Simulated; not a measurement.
# How long does r²SCAN take for C5H6N2OS?

C5H6N2OS (SMILES C=Cc1nc(OC)ns1) has 15 atoms, and is taken here as neutral and with spin multiplicity 1. A run at the r²SCAN-D4/def2-SVP level (160 basis functions) took 2.3 s, on 4 threads of an Arm Neoverse V2. Every run below took under ten seconds.

Neighbour distances include: N–S 1.63 Å, C–S 1.75 Å, C–O 1.32 to 1.42 Å, C–N 1.30 to 1.35 Å. Single points, computed with an electronic-structure code. Each one ran with 4 threads of an Arm Neoverse V2.

| Method | Basis | Energy (hartree) | Wall time | Notes |
| --- | --- | --- | --- | --- |
| r²SCAN-D4 | def2-SVP (160 functions) | −776.39076 | 2.3 s | no search from other starts |
| HF | STO-3G (55 functions) | −764.95999 | 0.24 s |  |

No cost ratio is given, since the runs differ in settings.

The r²SCAN-D4/def2-SVP run was launched with `dft run input.yaml --threads 4 --pin off --max-ram 7830MiB --events-out events.jsonl --progress --plain --runs-dir runs`.

Times are wall-clock times, each measured once on a host shared with other jobs, which makes it rough. The times of the program are those of a development build of December 2026. Unless noted, its times include a search for a lower state from other starts. Results belong to these settings; their convergence is not shown here.
